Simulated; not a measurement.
# How long does RPA@PBE take for Au3Si?

Au3Si has 4 atoms, and is taken here with a charge of +1 and with spin multiplicity 3, which need not be its ground state. A run at the RPA@PBE/def2-TZVP level (157 basis functions) needed 7.5 s, on 4 threads of an Arm Neoverse V2, building on an earlier run. Every run below took under ten seconds.

Neighbour distances: Au–Au 2.79 Å, Au–Si 2.27 to 2.36 Å. Single points, computed with an electronic-structure code. Settings: def2-TZVP (157 functions); unrestricted; no search from other starts; core potential; started from an earlier run. Each run used 4 threads of an Arm Neoverse V2.

| Method | Energy (hartree) | Correlation energy (hartree) | Wall time | Notes |
| --- | --- | --- | --- | --- |
| PBE-D4 | −696.49565 | – | 3.8 s |  |
| revPBE-D4 | −696.72400 | – | 3.9 s |  |
| r²SCAN-D4 | −696.65532 | – | 9.5 s |  |
| B3LYP-D4 | −696.66911 | – | 6.5 s |  |
| LC-ωPBE | −696.41719 | – | 4.8 s |  |
| PBE0-D4 | −696.36719 | – | 6.0 s |  |
| RPA@PBE | −694.81305 | −1.79240 | 7.5 s | 5 frozen orbitals |

No ratio to PBE-D4 is drawn for the higher levels, because of a start from an earlier run.

The RPA@PBE run was launched with `dft run in.yaml --threads 4 --pin off --events-out ev --progress --plain --max-ram 3916MiB`.

Each time is the wall time of a single run on a shared host, where other jobs can slow it. The program was a development build of December 2026, and later builds may differ in speed. The results hold for the settings shown, and need not be converged.
